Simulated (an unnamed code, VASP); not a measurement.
# Timings for NH4I: r²SCAN

The system is a crystal of composition NH4I. A relaxation of cell and atoms at the r²SCAN+rVV10 level (6 atoms, 8×8×8 k mesh) needed 9.8 min in VASP, with 1 MPI rank on an Intel Xeon.

Starting cell: 6 atoms, space group F-43m, edges of 4.071 Å, angles of 60°, 7.95 Å³ per atom. Relaxation of cell and atoms, computed with VASP 6.6.1. Settings: plane waves to 660 eV with PAW (H, I, N); an 8×8×8 k mesh; no spin polarisation. r²SCAN+rVV10 took 9.8 min with 1 MPI rank on an Intel Xeon. Result: relaxed volume 8.45 Å³/atom, no gap.

The time of r²SCAN+rVV10 includes a first relaxation with PBE, which took 88 s.

Starting cell: 6 atoms, space group F-43m, edges of 4.905 Å, angles of 60°, 13.91 Å³ per atom. Relaxation of cell and atoms, computed with the unnamed code. Settings: plane waves to 420 eV with PAW; a 6×6×6 k mesh; no spin polarisation; PBEsol. Result: relaxed volume 7.95 Å³/atom, no gap.

Each step of the r²SCAN+rVV10 run was launched with `mpirun -np 1 vasp_std > vasp.out`.

Times are wall-clock times, each measured once on a host shared with other jobs, which makes it rough. Results belong to these settings; their convergence is not shown here.
